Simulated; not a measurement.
# The cost of calculations on LaH3O3

The system is a periodic cell of composition LaH3O3. A run at the r²SCAN level (14 atoms, 6×4×4 k mesh) needed 2.3 min, on 1 thread of an Arm Neoverse V1.

Cell: 14 atoms, space group P1, edges of 3.831, 6.571 and 6.612 Å, angles of 60.6°, 87.8° and 87.6°, 10.35 Å³ per atom. Single points with forces, stress, populations, fields on a grid and field gradients, computed with an electronic-structure code. Settings: a 6×4×4 k mesh; no spin polarisation. Each run used 1 thread of an Arm Neoverse V1.
- PBE (plane waves to 420 eV with PAW): 60 s; gap 4.04 eV, pressure −0.3 GPa, largest force 0.355 eV/Å
- r²SCAN (plane waves to 500 eV with PAW): 2.3 min; gap 4.58 eV, pressure −2.7 GPa, largest force 0.757 eV/Å

No ratio is drawn from the two times, since the runs differ in settings.

The r²SCAN run was launched with `dft run input.yaml --threads 1 --pin off --max-ram 2560MiB --backend cpu --events-out ev --progress --plain --runs-dir out`.

Times are wall-clock times, each measured once on a shared host, where other jobs can slow it. The times of the program are those of a development build of December 2026. Gaps are read on the k mesh, which can miss the band edges. Results belong to these settings; their convergence is not shown here.
